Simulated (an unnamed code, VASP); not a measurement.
# KAlH4: results and run times by method

The system is a crystal of composition KAlH4. A run at the r²SCAN level (12 atoms, 7×7×7 k mesh) took 24 min in VASP, with 1 MPI rank on an AMD EPYC 7R13 (Zen 3).

Cell: 12 atoms, space group I4_1/a, edges of 7.408 Å, angles of 136.9°, 136.9° and 62.6°, 15.62 Å³ per atom. Single points with forces and stress, computed with VASP 6.6.1. Settings: a 7×7×7 k mesh; no spin polarisation.

| Method | Basis | Gap (eV) | Pressure (GPa) | Largest force (eV/Å) | Wall time | Hardware | Notes |
| --- | --- | --- | --- | --- | --- | --- | --- |
| PBE | PAW (Al, H, K_sv), 520 eV | 4.80 | −0.1 | 0.009 | 11 min | 1 MPI rank, Intel Xeon Platinum 8488C (Sapphire Rapids) |  |
| r²SCAN | PAW (Al, H, K_sv), 440 eV | 5.22 | −1.1 | 0.101 | 24 min | 1 MPI rank, AMD EPYC 7R13 (Zen 3) | also field gradients |

No ratio is drawn from the two times, since the runs differ in hardware and settings. The time of r²SCAN includes a first step with PBE, which took 4.4 min. A busy host probably lengthened the run of PBE.

Starting cell: 12 atoms, space group I4_1/a, edges of 5.454, 5.454 and 7.425 Å, angles of 68.5°, 68.5° and 90°, 15.73 Å³ per atom. Relaxation of the atoms, computed with the unnamed code. Further output: DOS, Bader charges, populations and fields on a grid. Settings: plane waves to 500 eV with PAW; a 4×4×4 k mesh; no spin polarisation; started from an earlier run. r²SCAN result: gap 5.24 eV.

Each step of the r²SCAN (VASP) run was launched with `mpirun -np 1 vasp_std > vasp.out`.

Times are wall-clock times, each measured once on a shared host, where other jobs can slow it. The unnamed code was a development build of December 2026. Gaps are read on the k mesh, which can miss the band edges. The results hold for the settings shown, and need not be converged.
